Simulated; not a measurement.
NaO at 10 levels of theory: results, times and hardware

NaO (SMILES [O][Na]) has 2 atoms, and is taken here as neutral and with spin multiplicity 2. A run at the CCSD(T)/def2-QZVPP level (115 basis functions) took 17 s, on 2 threads of an AMD EPYC 7R13 (Zen 3). Every run below took under a minute.

Neighbour distances: Na–O 2.05 Å. Single points, computed with an electronic-structure code. Settings: unrestricted. Each one ran with 2 threads of an AMD EPYC 7R13 (Zen 3).

Method     Basis                       Energy (hartree)  Correlation energy (hartree)  Dipole (D)  Wall time  Notes
LDA        def2-TZVPP (63 functions)   −236.07154        –                             –           3.0 s
BLYP-D4    def2-TZVPP (63 functions)   −237.47025        –                             –           3.6 s
B97M-V     def2-TZVPP (63 functions)   −237.40712        –                             –           6.0 s
r²SCAN-D4  def2-TZVPP (63 functions)   −237.40475        –                             7.73        3.3 s      also forces
BHLYP-D4   def2-TZVPP (63 functions)   −237.43210        –                             –           2.0 s
HSE06-D4   def2-TZVPP (63 functions)   −237.27923        –                             –           2.5 s
PBE0-D4    def2-TZVPP (63 functions)   −237.28775        –                             –           1.7 s
B2PLYP     def2-TZVPP (63 functions)   −237.35551        –                             –           3.0 s      2 frozen orbitals
RPA@PBE    def2-TZVPP (63 functions)   −237.26200        −0.58475                      –           5.5 s      2 frozen orbitals
CCSD(T)    def2-QZVPP (115 functions)  −237.14799        −0.43804                      –           17 s       2 frozen orbitals

No ratio to LDA/def2-TZVPP is drawn for the higher levels, because of different settings or searches for a lower state. A busy host probably lengthened the runs of LDA/def2-TZVPP and HSE06-D4/def2-TZVPP.

The CCSD(T)/def2-QZVPP run was launched with:
    dft run in.yaml --threads 2 --pin off --events-out ev --progress --plain --max-ram 32768MiB --backend cpu

Times are wall-clock times, each measured once on a host shared with other jobs, which makes it rough. The times of the program are those of a development build of December 2026. Unless noted, its times include a search for a lower state from other starts. Results belong to these settings; their convergence is not shown here.
